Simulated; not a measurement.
# GaAlBSiH3: results and run times by method

GaAlBSiH3 has 7 atoms, and is taken here as neutral and with spin multiplicity 3, which need not be its ground state. A run at the PBE0/def2-TZVPD level (204 basis functions) needed 2.5 min, on 1 thread of an Arm Neoverse V2.

Neighbour distances include: Ga–Si 2.33 Å, Ga–Al 2.49 Å, B–Si 1.89 Å, Al–B 2.08 Å. Single point, computed with an electronic-structure code. Settings: def2-TZVPD (204 functions); unrestricted. PBE0 took 2.5 min on 1 thread of an Arm Neoverse V2. Result: energy −2482.79050 hartree.

Another geometry was used too. Neighbour distances include: Ga–Si 2.53 Å, Ga–Al 2.71 Å, B–Si 1.92 Å, Al–B 2.02 Å. Single point, computed with an electronic-structure code. Settings: def2-SVP (97 functions); unrestricted; no search from other starts. r²SCAN-D4 took 9.3 s on 1 thread of an Arm Neoverse V2. Result: energy −2482.79894 hartree.

The PBE0/def2-TZVPD run was launched with `dft run input.yaml --threads 1 --pin off --max-ram 2610MiB --events-out events.jsonl --progress --plain --runs-dir runs`.

Each time is the wall time of a single run on a host shared with other jobs, which makes it rough. The times of the program are those of a development build of December 2026. Unless noted, its times include a search for a lower state from other starts. The results hold for the settings shown, and need not be converged.
